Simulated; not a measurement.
# How long does CCSD(T) take for C3H11NSi3?

C3H11NSi3 (SMILES C=C1C[SiH2]N([SiH3])[SiH2]1) has 18 atoms, and is taken here as neutral and with spin multiplicity 1. A run at the CCSD(T)/def2-SVP level (165 basis functions) finished in 11 s, on 4 threads of an Intel Xeon 6975P-C (Granite Rapids). Every run below took under a minute.

Neighbour distances include: Si–N 1.76 to 1.78 Å, Si–C 1.89 to 1.91 Å, C–C 1.35 to 1.51 Å, Si–H 1.51 Å. Single points, computed with an electronic-structure code. Hardware for each run: 4 threads of an Intel Xeon 6975P-C (Granite Rapids).

| Method | Basis | Energy (hartree) | Correlation energy (hartree) | Wall time | Notes |
| --- | --- | --- | --- | --- | --- |
| MP2 | def2-TZVPP (404 functions) | −1042.48420 | −1.06712 | 9.3 s | 19 frozen orbitals |
| CCSD(T) | def2-SVP (165 functions) | −1041.89393 | −0.98234 | 11 s | 19 frozen orbitals |

No ratio is drawn from the two times, since the runs differ in settings.

Another geometry was used too. Neighbour distances include: Si–N 1.73 to 1.75 Å, Si–C 1.88 to 1.90 Å, C–C 1.32 to 1.50 Å, Si–H 1.46 to 1.47 Å. Single point, computed with an electronic-structure code. Settings: def2-SVP (165 functions); no search from other starts. r²SCAN-D4 took 1.2 s on 4 threads of an Intel Xeon 6975P-C (Granite Rapids). Result: energy −1043.62629 hartree.

The CCSD(T)/def2-SVP run was launched with `dft run input.yaml --threads 4 --pin off --max-ram 7830MiB --events-out events.jsonl --progress --plain --runs-dir runs`.

Each time is the wall time of a single run on a shared host, where other jobs can slow it. The program was a development build of December 2026, and later builds may differ in speed. Unless noted, its times include a search for a lower state from other starts. The results hold for the settings shown, and need not be converged.
